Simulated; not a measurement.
# What PBE and r²SCAN cost for CoGe

The system is a crystal of composition CoGe. A relaxation of the atoms at the r²SCAN level (8 atoms, 10×10×8 k mesh) needed 5.7 min, on 2 threads of a virtual AMD Turin (Zen 5). Every run below took under ten minutes.

Starting cell: 8 atoms, space group C2/m, edges of 6.102, 6.102 and 4.872 Å, angles of 99°, 99° and 35.4°, 12.95 Å³ per atom. Relaxations of the atoms, run with an electronic-structure code. Settings: a 10×10×8 k mesh; no spin polarisation.
- PBE (plane waves to 420 eV with PAW): 3.8 min on 2 threads of an Arm Neoverse V1; no gap
- PBEsol (plane waves to 420 eV with PAW): 91 s on 2 threads of an Intel Xeon 6975P-C (Granite Rapids); no gap
- r²SCAN (plane waves to 500 eV with PAW): 5.7 min on 2 threads of a virtual AMD Turin (Zen 5); no gap

No ratio to PBE is drawn for r²SCAN, since the runs differ in hardware and settings.

The r²SCAN run was launched with `dft run input.yaml --threads 2 --pin off --max-ram 5120MiB --backend cpu --events-out ev --progress --plain --runs-dir out`.

Times are wall-clock times, each measured once on a shared host, where other jobs can slow it. The program was a development build of December 2026, and later builds may differ in speed. The results hold for the settings shown, and need not be converged.
